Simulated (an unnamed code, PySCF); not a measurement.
# Si2NH7 at 14 levels of theory: results, times and hardware

Si2NH7 has 10 atoms, and is taken here as neutral and with spin multiplicity 1. A run at the CCSD(T)/def2-TZVPP level (213 basis functions) needed 46 s in the unnamed code, on 2 threads of an AMD EPYC 7R43 (Zen 3). Every run below took under a minute.

Neighbour distances: Si–Si 2.35 Å, Si–N 1.89 Å, Si–H 1.49 to 1.62 Å, N–H 1.01 Å. The geometry comes from a search for a transition state. Single points, computed with the unnamed code. Each one ran with 2 threads of an AMD EPYC 7R43 (Zen 3).

| Method | Basis | Energy (hartree) | Correlation energy (hartree) | HOMO–LUMO gap (eV) | Wall time | Notes |
| --- | --- | --- | --- | --- | --- | --- |
| BLYP-D4 | def2-TZVPP (213 functions) | −637.87807 | – | – | 2.0 s |  |
| PBE-D4 | def2-TZVPP (213 functions) | −637.53126 | – | – | 1.9 s |  |
| B97M-V | def2-TZVPP (213 functions) | −637.73882 | – | – | 7.5 s |  |
| r²SCAN-D4 | def2-TZVPP (213 functions) | −637.81077 | – | – | 3.5 s |  |
| HF | STO-3G (30 functions) | −628.85276 | – | – | 0.15 s |  |
| B3LYP-D4 | def2-TZVPP (213 functions) | −637.95598 | – | – | 2.6 s |  |
| PBE0-D4 | def2-TZVPP (213 functions) | −637.58748 | – | 4.49 | 3.0 s |  |
| ωB97M-V | def2-TZVPP (213 functions) | −637.80509 | – | – | 8.5 s |  |
| B2PLYP | def2-TZVPP (213 functions) | −637.59775 | – | – | 5.5 s | 11 frozen orbitals |
| MP2 | def2-QZVPP (407 functions) | −636.86951 | −0.53591 | – | 21 s | 11 frozen orbitals |
| RPA@PBE | def2-TZVPP (213 functions) | −637.17231 | −0.90618 | – | 4.2 s | 11 frozen orbitals |
| CCSD(T) | def2-TZVPP (213 functions) | −636.88413 | −0.57158 | – | 46 s | 11 frozen orbitals |

At the same numerical settings on the same kind of machine, B2PLYP/def2-TZVPP took about 2.8 times as long as PBE-D4/def2-TZVPP, RPA@PBE/def2-TZVPP about 2.2 times and CCSD(T)/def2-TZVPP about 24 times. No ratio to PBE-D4/def2-TZVPP is drawn for MP2/def2-QZVPP, since the runs differ in settings.

Another geometry was used too. Neighbour distances: Si–Si 2.30 Å, Si–N 1.73 Å, Si–H 1.47 to 1.48 Å, N–H 1.01 Å. TDDFT calculations with polarisability, run with PySCF 2.14.0 (with in-house routines). Settings: def2-SVPD (124 functions); density fitting. Each one ran with 1 thread of an Arm Neoverse V1.

| Method | Lowest singlet excitation (eV) | HOMO–LUMO gap (eV) | Notes |
| --- | --- | --- | --- |
| KT3 | 5.09 | 4.99 | 6 singlets and 5 triplets |
| PBE0 | 5.72 | 7.13 | 6 singlets and 2 triplets; also fields on a grid |

The CCSD(T)/def2-TZVPP run was launched with `dft run in.yaml --threads 2 --pin off --events-out ev --progress --plain --max-ram 4352MiB`.

Each time is the wall time of a single run on a shared host, where other jobs can slow it. The times of the unnamed code are those of a development build of December 2026. Unless noted, its times include a search for a lower state from other starts. Results belong to these settings; their convergence is not shown here.
